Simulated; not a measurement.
# What PBE and r²SCAN0 cost for B3H3S3

B3H3S3 has 9 atoms, and is taken here with a charge of +1 and with spin multiplicity 2. A run at the r²SCAN0-D4/def2-SVP level (111 basis functions) needed 3.0 min, on 1 thread of an Intel Xeon 6975P-C (Granite Rapids). Every run below took under five minutes.

Neighbour distances: B–S 1.80 Å, B–H 1.20 Å. Single point with forces, computed with an electronic-structure code. Settings: def2-SVP (111 functions); unrestricted. r²SCAN0-D4 took 3.0 min on 1 thread of an Intel Xeon 6975P-C (Granite Rapids). Result: energy −1270.12409 hartree.

Another geometry was used too. Neighbour distances: B–S 1.81 Å, B–H 1.21 Å. Single point with forces, run with an electronic-structure code. Settings: def2-SVP (111 functions); unrestricted. PBE-D4 took 2.1 min on 1 thread of an Intel Xeon 6975P-C (Granite Rapids). Result: energy −1269.65274 hartree.

The r²SCAN0-D4 run was launched with `dft run input.yaml --threads 1 --pin off --max-ram 2560MiB --backend cpu --events-out ev --progress --plain --runs-dir out`.

Times are wall-clock times, each measured once on a host shared with other jobs, which makes it rough. The times of the program are those of a development build of December 2026. Unless noted, its times include a search for a lower state from other starts. Results belong to these settings; their convergence is not shown here.
